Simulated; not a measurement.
# The cost of calculations on InSiH3ClF

InSiH3ClF has 7 atoms, and is taken here as neutral and with spin multiplicity 1. A run at the r²SCAN-D4/def2-SVP level (91 basis functions) took 2.2 s, on 1 thread of an Intel Xeon at 2.7 GHz.

Neighbour distances include: In–Cl 2.90 Å, In–Si 2.85 Å, In–F 2.33 Å, Cl–H 1.28 Å. Single points, computed with an electronic-structure code. Hardware for each run: 1 thread of an Intel Xeon at 2.7 GHz.

| Method | Basis | Energy (hartree) | HOMO–LUMO gap (eV) | Wall time | Notes |
| --- | --- | --- | --- | --- | --- |
| r²SCAN-D4 | def2-SVP (91 functions) | −1041.14558 | 2.74 | 2.2 s | no search from other starts; core potential |
| HF | STO-3G (53 functions) | −6522.70571 | – | 1.5 s |  |

No ratio is drawn from the two times, since the runs differ in settings.

The r²SCAN-D4/def2-SVP run was launched with `dft run input.yaml --threads 1 --pin off --max-ram 2610MiB --events-out events.jsonl --progress --plain --runs-dir runs`.

Each time is the wall time of a single run on a shared host, where other jobs can slow it. The program was a development build of December 2026, and later builds may differ in speed. Unless noted, its times include a search for a lower state from other starts. Results belong to these settings; their convergence is not shown here.
